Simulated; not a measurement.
# How long does CCSD(T) take for B3N3H6S2?

B3N3H6S2 (SMILES SB1NBNBN1S) has 14 atoms, and is taken here as neutral and with spin multiplicity 1. A run at the CCSD(T)/def2-SVP level (150 basis functions) finished in 1.9 min, on 2 threads of an Intel Xeon at 2.5 GHz (Skylake/Cascade Lake).

Neighbour distances include: N–S 1.74 Å, B–S 1.83 Å, B–N 1.42 to 1.46 Å, S–H 1.35 to 1.36 Å. Single points, run with an electronic-structure code. Each one ran with 2 threads of an Intel Xeon at 2.5 GHz (Skylake/Cascade Lake).
- MP2 (def2-TZVPP, 354 functions; 16 frozen orbitals): 65 s; energy −1037.59046 hartree, correlation energy −1.25088 hartree
- CCSD(T) (def2-SVP, 150 functions; 16 frozen orbitals): 1.9 min; energy −1036.89427 hartree, correlation energy −1.09767 hartree

No cost ratio is given, since the runs differ in settings.

Another geometry was used too. Neighbour distances include: N–S 1.74 Å, B–S 1.82 Å, B–N 1.41 to 1.43 Å, S–H 1.33 to 1.34 Å. Single point, run with an electronic-structure code. Settings: def2-SVP (150 functions); no search from other starts. r²SCAN-D4 took 7.2 s on 2 threads of an Intel Xeon at 2.5 GHz (Skylake/Cascade Lake). Result: energy −1038.44116 hartree, HOMO–LUMO gap 5.13 eV.

The CCSD(T)/def2-SVP run was launched with `dft run input.yaml --threads 2 --pin off --max-ram 5220MiB --events-out events.jsonl --progress --plain --runs-dir runs`.

Each time is the wall time of a single run on a shared host, where other jobs can slow it. The program was a development build of December 2026, and later builds may differ in speed. Unless noted, its times include a search for a lower state from other starts. Results belong to these settings; their convergence is not shown here.
